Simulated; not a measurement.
# AlBNH6OF: results and run times by method

AlBNH6OF has 11 atoms, and is taken here as neutral and with spin multiplicity 1. A geometry optimisation at the PBE0/def2-SVP level (104 basis functions) took 56 s, on 2 threads of an AMD EPYC 9R45 (Zen 5). Every run below took under five minutes.

Neighbour distances at the start include: Al–F 2.15 Å, Al–O 1.74 Å, B–F 1.38 Å, B–N 1.46 Å. Geometry optimisation, run with an electronic-structure code. Settings: def2-SVP (104 functions). PBE0 took 56 s on 2 threads of an AMD EPYC 9R45 (Zen 5). Result: energy −500.21479 hartree, dipole 6.91 D.

Neighbour distances at the start include: Al–F 2.19 Å, Al–O 1.76 Å, B–F 1.39 Å, B–N 1.47 Å. Geometry optimisation, computed with an electronic-structure code. Settings: def2-SVP (104 functions). PBE took 69 s on 2 threads of an Arm Neoverse V2. Result: energy −500.17203 hartree, dipole 6.38 D.

The PBE0 run was launched with `dft run input.yaml --threads 2 --pin off --max-ram 3072MiB --backend cpu --events-out ev --progress --plain --runs-dir out`.

Times are wall-clock times, each measured once on a host shared with other jobs, which makes it rough. The program was a development build of December 2026, and later builds may differ in speed. Unless noted, its times include a search for a lower state from other starts. The results hold for the settings shown, and need not be converged.
